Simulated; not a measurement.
# Au3H3: results and run times by method

Au3H3 has 6 atoms, and is taken here with a charge of +1 and with spin multiplicity 2. A run at the PBE0-D4/def2-TZVP level (138 basis functions) needed 20 s, on 2 threads of an Arm Neoverse V2, building on an earlier run. Every run below took under a minute.

Neighbour distances: Au–Au 2.68 Å, Au–H 1.57 Å. Single points, computed with an electronic-structure code. Settings: def2-TZVP (138 functions); unrestricted; no search from other starts; core potential; started from an earlier run. Each one ran with 2 threads of an Arm Neoverse V2.

| Method | Energy (hartree) | Wall time |
| --- | --- | --- |
| PBE-D4 | −408.82503 | 7.0 s |
| r²SCAN-D4 | −408.87447 | 17 s |
| PBE0-D4 | −408.66255 | 20 s |

No ratio to PBE-D4 is drawn for r²SCAN-D4 or PBE0-D4, because of a start from an earlier run.

The PBE0-D4 run was launched with `dft run in.yaml --threads 2 --pin off --events-out ev --progress --plain --max-ram 4352MiB`.

Times are wall-clock times, each measured once on a host shared with other jobs, which makes it rough. The times of the program are those of a development build of December 2026. The results hold for the settings shown, and need not be converged.
